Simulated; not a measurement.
# The cost of calculations on C3H5F2

C3H5F2 (SMILES [CH2]C(C)(F)F) has 10 atoms, and is taken here as neutral and with spin multiplicity 2. A run at the CCSD(T)/def2-SVP level (95 basis functions) needed 23 s, on 2 threads of an Arm Neoverse V2. Every run below took under a minute.

Neighbour distances: C–F 1.37 Å, C–C 1.49 to 1.52 Å, C–H 1.09 to 1.10 Å. Single points, run with an electronic-structure code. Settings: unrestricted. Each run used 2 threads of an Arm Neoverse V2.

| Method | Basis | Energy (hartree) | Correlation energy (hartree) | Dipole (D) | Wall time | Notes |
| --- | --- | --- | --- | --- | --- | --- |
| PBE0 | def2-TZVPD (236 functions) | −316.75963 | – | 2.42 | 7.8 s | also forces |
| MP2 | def2-TZVPP (225 functions) | −316.46489 | −0.97606 | – | 5.1 s | 5 frozen orbitals |
| CCSD(T) | def2-SVP (95 functions) | −315.92788 | −0.81922 | – | 23 s | 5 frozen orbitals |

No ratio to PBE0/def2-TZVPD is drawn for MP2/def2-TZVPP or CCSD(T)/def2-SVP, since the runs differ in settings.

Another geometry was used too. Neighbour distances: C–F 1.37 Å, C–C 1.47 to 1.53 Å, C–H 1.07 to 1.09 Å. Single point, run with an electronic-structure code. Settings: def2-SVP (95 functions); unrestricted; no search from other starts. r²SCAN-D4 took 2.5 s on 2 threads of an Arm Neoverse V2. Result: energy −316.56114 hartree.

The CCSD(T)/def2-SVP run was launched with `dft run input.yaml --threads 2 --pin off --max-ram 4350MiB --events-out events.jsonl --progress --plain --runs-dir runs`.

Times are wall-clock times, each measured once on a host shared with other jobs, which makes it rough. The times of the program are those of a development build of December 2026. Unless noted, its times include a search for a lower state from other starts. The results hold for the settings shown, and need not be converged.
